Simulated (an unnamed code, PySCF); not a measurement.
# Timings for C2H7OPSi: CCSD(T) and more

C2H7OPSi (SMILES O=[PH]1CC1[SiH3]) has 12 atoms, and is taken here as neutral and with spin multiplicity 1. A run at the CCSD(T)/def2-SVP level (113 basis functions) finished in 17 s in the unnamed code, on 2 threads of an Intel Xeon at 2.7 GHz.

Neighbour distances include: P–O 1.46 Å, C–P 1.80 Å, Si–C 1.89 Å, C–C 1.56 Å. NMR calculations with field gradients, run with PySCF 2.14.0 (with in-house routines). Settings: density fitting. Hardware for each run: 1 thread of an Arm Neoverse V2.
- OLYP (pcSseg-0, 67 functions): mean C shielding 183.8 ppm, mean H shielding 30.19 ppm, HOMO–LUMO gap 5.77 eV
- BHandHLYP (pcSseg-1, 134 functions; continuum solvent, acetone): mean C shielding 181.5 ppm, mean H shielding 28.75 ppm, HOMO–LUMO gap 10.13 eV
- PBE0 (pcSseg-1, 134 functions; also fields on a grid): mean C shielding 180.0 ppm, mean H shielding 28.56 ppm, HOMO–LUMO gap 7.88 eV

No ratio to OLYP/pcSseg-0 is drawn for BHandHLYP/pcSseg-1 or PBE0/pcSseg-1, since the runs differ in settings.

Another geometry was used too. Neighbour distances include: P–O 1.50 Å, C–P 1.80 Å, Si–C 1.88 Å, C–C 1.58 Å. Single points, run with the unnamed code. Each one ran with 2 threads of an Intel Xeon at 2.7 GHz.
- MP2 (def2-TZVPP, 275 functions; 13 frozen orbitals): 13 s; energy −785.26443 hartree, correlation energy −0.85939 hartree
- CCSD(T) (def2-SVP, 113 functions; 13 frozen orbitals): 17 s; energy −784.74337 hartree, correlation energy −0.76405 hartree

No ratio is drawn from the two times, since the runs differ in settings.

Neighbour distances include: P–O 1.46 Å, C–P 1.80 Å, Si–C 1.89 Å, C–C 1.56 Å. Single point, run with the unnamed code. Settings: def2-SVP (113 functions); no search from other starts. r²SCAN-D4 took 2.5 s on 2 threads of an Intel Xeon at 2.7 GHz. Result: energy −785.99921 hartree.

The CCSD(T)/def2-SVP run was launched with `dft run input.yaml --threads 2 --pin off --max-ram 4350MiB --events-out events.jsonl --progress --plain --runs-dir runs`.

Each time is the wall time of a single run on a host shared with other jobs, which makes it rough. The times of the unnamed code are those of a development build of December 2026. Unless noted, its times include a search for a lower state from other starts. The results hold for the settings shown, and need not be converged.
